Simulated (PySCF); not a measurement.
# What PBE0 and B3LYP cost for C6H8NPS

C6H8NPS (SMILES CSc1cnc(C)pc1) has 17 atoms, and is taken here as neutral and with spin multiplicity 1. A TDDFT calculation at the B3LYP/def2-SVPD level (255 basis functions) needed 41 s in PySCF, on 1 thread of an Intel Xeon 6975P-C (Granite Rapids). Every run below took under a minute.

Neighbour distances include: C–S 1.76 to 1.80 Å, C–P 1.73 to 1.76 Å, C–N 1.33 Å, C–C 1.40 to 1.50 Å. TDDFT calculation with polarisability, run with PySCF 2.14.0 (with in-house routines). Settings: def2-SVPD (255 functions); density fitting; continuum solvent, acetone. B3LYP (6 singlets) took 41 s on 1 thread of an Intel Xeon 6975P-C (Granite Rapids). Result: lowest singlet excitation 3.57 eV, HOMO–LUMO gap 4.22 eV.

The geometry is the same as above. NMR calculation, computed with PySCF 2.14.0 (with in-house routines). Settings: pcSseg-1 (207 functions); density fitting; continuum solvent, chloroform. PBE0 took 28 s on 1 thread of an Intel Xeon 6975P-C (Granite Rapids). Result: mean C shielding 67.6 ppm, mean H shielding 27.03 ppm, HOMO–LUMO gap 4.61 eV.

Each time is the wall time of a single run on a host shared with other jobs, which makes it rough. The results hold for the settings shown, and need not be converged.
